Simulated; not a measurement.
# What PBE and r²SCAN cost for Ga3P3Te

The system is a crystal of composition Ga3P3Te. A run at the r²SCAN level (7 atoms, 6×6×6 k mesh) finished in 13 s, on 1 thread of an AMD EPYC 9R45 (Zen 5). Every run below took under a minute.

Starting cell: 7 atoms, space group R32, edges of 6.017 Å, angles of 67.1°, 25.35 Å³ per atom. Relaxation of cell and atoms, run with an electronic-structure code. Settings: plane waves to 420 eV with PAW; a 3×3×3 k mesh; no spin polarisation. PBE took 20 s on 1 thread of an AMD EPYC 9R45 (Zen 5). Result: relaxed volume 21.69 Å³/atom, gap 0.56 eV.

Another cell: 7 atoms, space group R32, edges of 5.548 Å, angles of 73.5°, 21.86 Å³ per atom. Single point with forces and stress, computed with an electronic-structure code. Settings: plane waves to 500 eV with PAW; a 6×6×6 k mesh; no spin polarisation. r²SCAN took 13 s on 1 thread of an AMD EPYC 9R45 (Zen 5). Result: no gap, pressure −2.0 GPa, largest force 0.234 eV/Å.

The r²SCAN run was launched with `dft run input.yaml --threads 1 --pin off --max-ram 2560MiB --backend cpu --events-out ev --progress --plain --runs-dir out`.

Times are wall-clock times, each measured once on a shared host, where other jobs can slow it. The program was a development build of December 2026, and later builds may differ in speed. Gaps are read on the k mesh, which can miss the band edges. Results belong to these settings; their convergence is not shown here.
